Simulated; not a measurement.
# C2H6ClLiSi at 2 levels of theory: results, times and hardware

C2H6ClLiSi has 11 atoms, and is taken here as neutral and with spin multiplicity 1. A run at the r²SCAN-D4/def2-SVP level (103 basis functions) needed 3.3 s, on 2 threads of an Arm Neoverse V1. Every run below took under ten seconds.

Neighbour distances include: Si–Cl 2.06 Å, Si–C 1.91 Å, Li–Si 2.52 Å, C–C 1.52 Å. Single points, run with an electronic-structure code. Hardware for each run: 2 threads of an Arm Neoverse V1.

| Method | Basis | Energy (hartree) | Wall time | Notes |
| --- | --- | --- | --- | --- |
| r²SCAN-D4 | def2-SVP (103 functions) | −836.56824 | 3.3 s | no search from other starts |
| HF | STO-3G (39 functions) | −825.82643 | 0.18 s |  |

No ratio is drawn from the two times, since the runs differ in settings.

The r²SCAN-D4/def2-SVP run was launched with `dft run input.yaml --threads 2 --pin off --max-ram 4350MiB --events-out events.jsonl --progress --plain --runs-dir runs`.

Each time is the wall time of a single run on a host shared with other jobs, which makes it rough. The times of the program are those of a development build of December 2026. Unless noted, its times include a search for a lower state from other starts. The results hold for the settings shown, and need not be converged.
